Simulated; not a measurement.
GaPH6O3 at 2 levels of theory: results, times and hardware

GaPH6O3 has 11 atoms, and is taken here as neutral and with spin multiplicity 1. A geometry optimisation at the PBE0/def2-SVP level (122 basis functions) needed 1.8 min, on 4 threads of an Arm Neoverse N1. Every run below took under five minutes.

Neighbour distances at the start: Ga–P 2.30 Å, Ga–O 1.78 Å, P–H 1.43 Å, O–H 0.96 to 0.97 Å. No bond of normal length joins GaPH4O2 and H2O, which come within 2.68 Å. Geometry optimisation, computed with an electronic-structure code. Settings: def2-SVP (122 functions). PBE0 took 1.8 min on 4 threads of an Arm Neoverse N1. Result: energy −2494.42427 hartree, dipole 1.14 D.

Neighbour distances at the start: Ga–P 2.30 Å, Ga–O 1.79 to 1.82 Å, P–H 1.43 Å, O–H 0.97 to 0.99 Å. No bond of normal length joins GaPH4O2 and H2O, which come within 2.14 Å. Geometry optimisation, computed with an electronic-structure code. Settings: def2-SVP (122 functions). B3LYP took 45 s on 4 threads of an Arm Neoverse V1. Result: energy −2495.11251 hartree, dipole 2.58 D.

The PBE0 run was launched with:
    dft run input.yaml --threads 4 --pin off --max-ram 5120MiB --backend cpu --events-out ev --progress --plain --runs-dir out

Times are wall-clock times, each measured once on a shared host, where other jobs can slow it. The program was a development build of December 2026, and later builds may differ in speed. Unless noted, its times include a search for a lower state from other starts. Results belong to these settings; their convergence is not shown here.
